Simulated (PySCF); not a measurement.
# C6H4N4 at 2 levels of theory: results, times and hardware

C6H4N4 (SMILES C=Cc1nncc(C#N)n1) has 14 atoms, and is taken here as neutral and with spin multiplicity 1. An NMR calculation at the PBE0/pcSseg-1 level (190 basis functions) took 30 s in PySCF, on 1 thread of an Arm Neoverse V1. Every run below took under five minutes.

Neighbour distances: N–N 1.30 Å, C–N 1.14 to 1.34 Å, C–C 1.33 to 1.45 Å, C–H 1.08 Å. TDDFT calculation with polarisability and fields on a grid, computed with PySCF 2.14.0 (with in-house routines). Settings: def2-SVPD (232 functions); density fitting. CAM-B3LYP (8 singlets and 3 triplets) took 81 s on 1 thread of an Arm Neoverse V1. Result: lowest singlet excitation 2.89 eV, HOMO–LUMO gap 6.87 eV.

The geometry is the same as above. NMR calculation with field gradients and a triplet excitation, run with PySCF 2.14.0 (with in-house routines). Settings: pcSseg-1 (190 functions); density fitting. PBE0 took 30 s on 1 thread of an Arm Neoverse V1. Result: mean C shielding 42.7 ppm, mean H shielding 23.81 ppm, HOMO–LUMO gap 4.35 eV.

Each time is the wall time of a single run on a host shared with other jobs, which makes it rough. Results belong to these settings; their convergence is not shown here.
